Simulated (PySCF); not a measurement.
# The cost of calculations on C4H6Au

C4H6Au has 11 atoms, and is taken here with a charge of +1 and with spin multiplicity 1. A run at the PBE0-D3(BJ)/def2-TZVP level (200 basis functions) needed 16 s in PySCF, on 1 thread of an Arm Neoverse N1. Every run below took under a minute.

Neighbour distances: Au–C 2.08 to 2.25 Å, C–C 1.26 to 1.54 Å, C–H 1.09 to 1.10 Å. Single points, run with PySCF 2.14.0 (with in-house routines). Settings: def2-TZVP (200 functions); density fitting; core potential. Each one ran with 1 thread of an Arm Neoverse N1.

| Method | Energy (hartree) | HOMO–LUMO gap (eV) | Wall time |
| --- | --- | --- | --- |
| BHandHLYP | −291.25817 | 6.89 | 18 s |
| PBE0-D3(BJ) | −291.30521 | 4.84 | 16 s |
| ωB97X-D3(BJ) | −291.62135 | 9.29 | 22 s |

Each time is the wall time of a single run on a host shared with other jobs, which makes it rough. Results belong to these settings; their convergence is not shown here.
